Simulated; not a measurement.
# How long does CCSD(T) take for ZnSiNHF?

ZnSiNHF (SMILES F[Si][NH][Zn]) has 5 atoms, and is taken here as neutral and with spin multiplicity 2. A run at the CCSD(T)/def2-SVP level (82 basis functions) finished in 41 s, on 1 thread of an Arm Neoverse V1.

Neighbour distances: Zn–N 1.93 Å, Si–F 1.71 Å, Si–N 1.68 Å, N–H 1.02 Å. Single points, run with an electronic-structure code. Settings: unrestricted. Each one ran with 1 thread of an Arm Neoverse V1.
- PBE0 (def2-TZVPD, 180 functions; also forces): 20 s; energy −2223.67674 hartree, dipole 1.74 D
- MP2 (def2-TZVPP, 182 functions; 12 frozen orbitals): 22 s; energy −2222.71165 hartree, correlation energy −1.36937 hartree
- CCSD(T) (def2-SVP, 82 functions; 12 frozen orbitals): 41 s; energy −2221.59234 hartree, correlation energy −0.79689 hartree

No ratio to PBE0/def2-TZVPD is drawn for MP2/def2-TZVPP or CCSD(T)/def2-SVP, since the runs differ in settings.

Another geometry was used too. Neighbour distances: Zn–N 2.11 Å, Si–F 1.68 Å, Si–N 1.66 Å, N–H 1.01 Å. Single point, run with an electronic-structure code. Settings: def2-SVP (82 functions); unrestricted; no search from other starts. r²SCAN-D4 took 6.6 s on 1 thread of an Arm Neoverse V1. Result: energy −2223.53110 hartree.

The CCSD(T)/def2-SVP run was launched with `dft run input.yaml --threads 1 --pin off --max-ram 2610MiB --events-out events.jsonl --progress --plain --runs-dir runs`.

Each time is the wall time of a single run on a host shared with other jobs, which makes it rough. The times of the program are those of a development build of December 2026. Unless noted, its times include a search for a lower state from other starts. Results belong to these settings; their convergence is not shown here.
